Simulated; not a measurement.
# BSi2NH5OF: results and run times by method

BSi2NH5OF has 11 atoms, and is taken here with a charge of +1 and with spin multiplicity 2. A run at the r²SCAN50-D3(BJ)-ATM/6-31G* level (102 basis functions) finished in 4.9 s, on 4 threads of an Arm Neoverse V1.

Neighbour distances include: Si–F 1.59 Å, Si–O 1.62 Å, Si–N 1.72 to 1.79 Å, B–Si 1.92 Å. Single point with forces, computed with an electronic-structure code. Settings: 6-31G* (102 functions); unrestricted; no search from other starts. r²SCAN50-D3(BJ)-ATM took 4.9 s on 4 threads of an Arm Neoverse V1. Result: energy −836.16589 hartree.

Another geometry was used too. Neighbour distances include: Si–F 1.67 Å, Si–O 1.71 Å, Si–N 1.80 to 1.88 Å, B–Si 2.01 Å. The geometry need not be a minimum. Single point, run with an electronic-structure code. Settings: 6-31G (72 functions); restricted open-shell. revPBE-D3(BJ) took 3.5 s on 4 threads of an Arm Neoverse V1. Result: energy −836.06616 hartree.

The r²SCAN50-D3(BJ)-ATM/6-31G* run was launched with `dft run in.yaml --threads 4 --pin off --events-out ev --progress --plain --max-ram 10444MiB`.

Times are wall-clock times, each measured once on a shared host, where other jobs can slow it. The times of the program are those of a development build of December 2026. Unless noted, its times include a search for a lower state from other starts. Results belong to these settings; their convergence is not shown here.
